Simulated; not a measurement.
# Ge2H: results and run times by method

Ge2H has 3 atoms, and is taken here with a charge of +1 and with spin multiplicity 3, which need not be its ground state. A run at the CCSDTQ/cc-pVDZ level (59 basis functions) took 20 s, on one NVIDIA H100 GPU and 2 threads of an AMD EPYC 7R13 (Zen 3). Every run below took under a minute.

Neighbour distances: Ge–Ge 2.36 Å, Ge–H 1.79 Å. Single points, run with an electronic-structure code. Settings: unrestricted.

| Method | Basis | Energy (hartree) | Correlation energy (hartree) | Wall time | Hardware | Notes |
| --- | --- | --- | --- | --- | --- | --- |
| PBE | cc-pVDZ (59 functions) | −4153.58642 | – | 1.5 s | 1 thread, AMD EPYC 7R13 (Zen 3) |  |
| revPBE | cc-pVDZ (59 functions) | −4153.90171 | – | 1.6 s | 1 thread, AMD EPYC 7R13 (Zen 3) |  |
| r²SCAN | cc-pVDZ (59 functions) | −4154.18179 | – | 3.5 s | 1 thread, AMD EPYC 7R13 (Zen 3) |  |
| HF | cc-pVDZ (59 functions) | −4150.94823 | – | 1.9 s | 1 thread, AMD EPYC 7R13 (Zen 3) |  |
| B3LYP | cc-pVDZ (59 functions) | −4154.30421 | – | 2.3 s | 1 thread, AMD EPYC 7R13 (Zen 3) |  |
| PBE0 | cc-pVDZ (59 functions) | −4153.68510 | – | 2.4 s | 1 thread, AMD EPYC 7R13 (Zen 3) |  |
| ωB97M-V | cc-pVDZ (59 functions) | −4153.97823 | – | 8.5 s | 1 thread, AMD EPYC 7R13 (Zen 3) |  |
| B2PLYP | cc-pVDZ (59 functions) | −4153.37623 | – | 2.5 s | 1 thread, AMD EPYC 7R13 (Zen 3) | 28 frozen orbitals |
| RPA@PBE | cc-pVDZ (59 functions) | −4151.17241 | −0.25712 | 1.9 s | 1 thread, AMD EPYC 7R13 (Zen 3) | 28 frozen orbitals |
| CCSD(T) | cc-pVDZ (59 functions) | −4151.10917 | −0.16094 | 6.5 s | 1 thread, AMD EPYC 7R13 (Zen 3) | 28 frozen orbitals |
| CCSD(T) | cc-pVTZ (100 functions) | −4151.27834 | −0.18544 | 23 s | 1 thread, AMD EPYC 7R13 (Zen 3) | 28 frozen orbitals; also forces |
| CCSDT(Q) | cc-pVDZ (59 functions) | −4151.11115 | −0.16292 | 13 s | 1 thread, AMD EPYC 7R13 (Zen 3) | 28 frozen orbitals |
| CCSDTQ | cc-pVDZ (59 functions) | −4151.11117 | −0.16294 | 20 s | 1 × NVIDIA H100 + 2 threads, AMD EPYC 7R13 (Zen 3) | 28 frozen orbitals |

No ratio to PBE/cc-pVDZ is drawn for the higher levels, because of different hardware or settings or searches for a lower state. CCSDTQ/cc-pVDZ lies 2.00 millihartree below CCSD(T)/cc-pVDZ.

The CCSDTQ/cc-pVDZ run was launched with `dft run in.yaml --threads 2 --pin off --events-out ev --progress --plain --max-ram 15360MiB --backend cuda --devices 0, --max-vram 18GiB`.

Each time is the wall time of a single run on a shared host, where other jobs can slow it. Other jobs may have used the GPU too. The program was a development build of December 2026, and later builds may differ in speed. Unless noted, its times include a search for a lower state from other starts. The results hold for the settings shown, and need not be converged.
